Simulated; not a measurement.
The cost of calculations on Na6P

Na6P has 7 atoms, and is taken here with a charge of −1 and with spin multiplicity 1. A run at the CCSD(T)/def2-SVPD level (132 basis functions) finished in 40 s, on 4 threads of an Intel Xeon Platinum 8488C (Sapphire Rapids), building on an earlier run.

Neighbour distances: Na–P 2.66 to 2.69 Å, Na–Na 3.25 to 4.13 Å. Single points, computed with an electronic-structure code. Settings: no search from other starts. Hardware for each run: 4 threads of an Intel Xeon Platinum 8488C (Sapphire Rapids).

Method      Basis                       Energy (hartree)  Correlation energy (hartree)  HOMO–LUMO gap (eV)  Wall time  Notes
PBE-D4      def2-TZVPD (253 functions)  −1314.39195       –                             0.58                5.5 s      started from an earlier run; also forces
r²SCAN-D4   def2-TZVPD (253 functions)  −1315.01544       –                             0.64                8.5 s      started from an earlier run
HF          STO-3G (63 functions)       −1294.60236       –                             3.50                0.35 s
BHLYP-D4    def2-TZVPD (253 functions)  −1315.16589       –                             1.73                9.0 s      started from an earlier run
PBE0-D4     def2-TZVPD (253 functions)  −1314.49511       –                             1.20                10 s       started from an earlier run
r²SCANh-D4  def2-TZVPD (253 functions)  −1314.99493       –                             0.88                11 s       started from an earlier run
PBE-QIDH    def2-TZVPD (253 functions)  −1314.17669       –                             –                   13 s       11 frozen orbitals; started from an earlier run
MP2         def2-TZVPD (253 functions)  −1313.17525       −1.24246                      –                   10 s       11 frozen orbitals; started from an earlier run
CCSD(T)     def2-SVPD (132 functions)   −1311.74326       −0.27105                      –                   40 s       11 frozen orbitals; started from an earlier run

No ratio to PBE-D4/def2-TZVPD is drawn for the higher levels, since the runs differ in settings. The highest filled level lies above zero in at least one run, where the extra charge is then held only by the finite basis.

The CCSD(T)/def2-SVPD run was launched with:
    dft run in.yaml --threads 4 --pin off --events-out ev --progress --plain --max-ram 4787MiB

Times are wall-clock times, each measured once on a shared host, where other jobs can slow it. The program was a development build of December 2026, and later builds may differ in speed. Results belong to these settings; their convergence is not shown here.
